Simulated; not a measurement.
# LiPb32Te32 at 2 levels of theory: results, times and hardware

The system is a supercell of composition LiPb32Te32 with a charge of +1 per cell. A run at the r²SCAN level (65 atoms, 1×1×1 shifted k mesh) finished in 7.0 s, on one NVIDIA GB200 GPU and 8 threads of an Arm Neoverse V2. Every run below took under a minute.

Cell: 65 atoms, edges of 12.880 Å, angles of 90°, 32.87 Å³ per atom. Single point with forces, populations and analysis of states, run with an electronic-structure code. Settings: plane waves to 500 eV with PAW; a 1×1×1 shifted k mesh; no spin polarisation; symmetry off. r²SCAN took 7.0 s on one NVIDIA GB200 GPU and 8 threads of an Arm Neoverse V2. Result: gap 1.62 eV, largest force 0.021 eV/Å.

Starting cell: 65 atoms, edges of 12.880 Å, angles of 90°, 32.87 Å³ per atom. Its atoms' positions may differ from those above. Relaxation of the atoms, computed with an electronic-structure code. Further output: populations. Settings: plane waves to 420 eV with PAW; a 1×1×1 shifted k mesh; no spin polarisation; symmetry off. PBEsol took 19 s on one NVIDIA GB200 GPU and 8 threads of an Arm Neoverse V2. Result: gap 1.27 eV.

The r²SCAN run was launched with `dft run in.yaml --threads 8 --pin off --max-ram 118750MiB --runs-dir r --events-out ev --progress --plain --backend cuda --devices 0, --max-vram 170GiB`.

Each time is the wall time of a single run on a shared host, where other jobs can slow it. Other jobs may have used the GPU too. The program was a development build of December 2026, and later builds may differ in speed. Gaps lie between the cell's highest filled and lowest empty level on the k mesh. Results belong to these settings; their convergence is not shown here.
